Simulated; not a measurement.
# The cost of calculations on Bi3O3

Bi3O3 has 6 atoms, and is taken here with a charge of +1 and with spin multiplicity 1. A run at the CCSD(T)/def2-SVP level (120 basis functions) took 33 s, on 4 threads of an Arm Neoverse V1, building on an earlier run. Every run below took under a minute.

Neighbour distances: Bi–Bi 3.02 Å, Bi–O 2.03 to 2.13 Å. Single points, computed with an electronic-structure code. Settings: no search from other starts; core potential; started from an earlier run. Each run used 4 threads of an Arm Neoverse V1.

| Method | Basis | Energy (hartree) | Correlation energy (hartree) | HOMO–LUMO gap (eV) | Wall time | Notes |
| --- | --- | --- | --- | --- | --- | --- |
| PBE-D4 | def2-TZVP (243 functions) | −869.43810 | – | 1.09 | 4.2 s | also forces |
| r²SCAN-D4 | def2-TZVP (243 functions) | −869.74434 | – | 1.19 | 7.0 s |  |
| B3LYP-D4 | def2-TZVP (243 functions) | −869.76980 | – | 1.99 | 6.0 s |  |
| HSE06-D4 | def2-TZVP (243 functions) | −869.29233 | – | 1.58 | 6.5 s |  |
| PBE0-D4 | def2-TZVP (243 functions) | −869.30354 | – | 2.29 | 7.5 s |  |
| MP2 | def2-TZVP (243 functions) | −867.18567 | −2.02651 | – | 9.5 s | 15 frozen orbitals |
| CCSD(T) | def2-SVP (120 functions) | −865.78274 | −0.95770 | – | 33 s | 15 frozen orbitals |

No ratio to PBE-D4/def2-TZVP is drawn for the higher levels, since the runs differ in settings.

The CCSD(T)/def2-SVP run was launched with `dft run in.yaml --threads 4 --pin off --events-out ev --progress --plain --max-ram 4787MiB`.

Times are wall-clock times, each measured once on a shared host, where other jobs can slow it. The program was a development build of December 2026, and later builds may differ in speed. The results hold for the settings shown, and need not be converged.
